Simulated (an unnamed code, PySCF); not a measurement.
# C3H4F at 3 levels of theory: results, times and hardware

C3H4F (SMILES C[CH+][C]F) has 8 atoms, and is taken here with a charge of +1 and with spin multiplicity 1.

Neighbour distances: C–F 1.23 Å, C–C 1.26 to 1.50 Å, C–H 1.09 to 1.10 Å. Single points, run with the unnamed code. Hardware for each run: 2 threads of an AMD EPYC (Zen 3).

| Method | Basis | Energy (hartree) | Wall time | Notes |
| --- | --- | --- | --- | --- |
| r²SCAN-D4 | def2-SVP (76 functions) | −215.86335 | 2.6 s | no search from other starts |
| HF | STO-3G (24 functions) | −212.22904 | 0.63 s |  |

No cost ratio is given, since the runs differ in settings.

Another geometry was used too. Neighbour distances: C–F 1.21 Å, C–C 1.27 to 1.51 Å, C–H 1.10 to 1.12 Å. Single point, run with PySCF 2.14.0 (with in-house routines). Settings: def2-TZVP (148 functions); density fitting; ωB97X-D3(BJ). Result: energy −216.29319 hartree, HOMO–LUMO gap 10.37 eV.

The r²SCAN-D4/def2-SVP run was launched with `dft run input.yaml --threads 2 --pin off --max-ram 4350MiB --events-out events.jsonl --progress --plain --runs-dir runs`.

Times are wall-clock times, each measured once on a shared host, where other jobs can slow it. The times of the unnamed code are those of a development build of December 2026. Unless noted, its times include a search for a lower state from other starts. Results belong to these settings; their convergence is not shown here.
